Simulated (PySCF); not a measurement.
# C5H7N at 2 levels of theory: results, times and hardware

C5H7N (SMILES C=C(C)CC#N) has 13 atoms, and is taken here as neutral and with spin multiplicity 1. An NMR calculation at the PBE0/pcSseg-1 level (137 basis functions) needed 16 s in PySCF, on 1 thread of an Intel Xeon Platinum 8488C (Sapphire Rapids).

Neighbour distances: C–N 1.16 Å, C–C 1.34 to 1.51 Å, C–H 1.09 to 1.10 Å. NMR calculations, computed with PySCF 2.14.0 (with in-house routines). Settings: density fitting. Hardware for each run: 1 thread of an Intel Xeon Platinum 8488C (Sapphire Rapids).

| Method | Basis | Mean C shielding (ppm) | Mean H shielding (ppm) | HOMO–LUMO gap (eV) | Wall time | Notes |
| --- | --- | --- | --- | --- | --- | --- |
| PBE0 | pcSseg-1 (137 functions) | 95.7 | 28.12 | 7.57 | 16 s | also field gradients |
| mPW1PW91 | pcSseg-2 (314 functions) | 92.1 | 28.12 | 7.43 | 54 s |  |

No ratio is drawn from the two times, since the runs differ in settings.

Times are wall-clock times, each measured once on a host shared with other jobs, which makes it rough. The results hold for the settings shown, and need not be converged.
